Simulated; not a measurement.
# C2B8 at 5 levels of theory: results, times and hardware

C2B8 has 10 atoms, and is taken here with a charge of +1 and with spin multiplicity 2. A run at the CCSD(T)/def2-SVP level (140 basis functions) needed 73 s, on 4 threads of an Arm Neoverse V1, building on an earlier run. Every run below took under five minutes.

Neighbour distances: B–C 1.39 to 1.64 Å, B–B 1.54 to 1.91 Å. Single points, computed with an electronic-structure code. Settings: unrestricted; no search from other starts. Each run used 4 threads of an Arm Neoverse V1.
- PBE-D4 (def2-TZVP, 310 functions; started from an earlier run): 22 s; energy −274.14017 hartree
- HF (pcseg-2, 300 functions; also forces): 13 s; energy −272.68507 hartree
- HSE06-D4 (def2-TZVP, 310 functions; started from an earlier run): 19 s; energy −274.14787 hartree
- PBE0-D4 (def2-TZVP, 310 functions): 33 s; energy −274.16540 hartree
- CCSD(T) (def2-SVP, 140 functions; 10 frozen orbitals; started from an earlier run): 73 s; energy −273.34565 hartree, correlation energy −0.93143 hartree

No ratio to PBE-D4/def2-TZVP is drawn for HSE06-D4/def2-TZVP, PBE0-D4/def2-TZVP or CCSD(T)/def2-SVP, because of different settings or a start from an earlier run.

The CCSD(T)/def2-SVP run was launched with `dft run in.yaml --threads 4 --pin off --events-out ev --progress --plain --max-ram 4787MiB`.

Times are wall-clock times, each measured once on a shared host, where other jobs can slow it. The times of the program are those of a development build of December 2026. The results hold for the settings shown, and need not be converged.
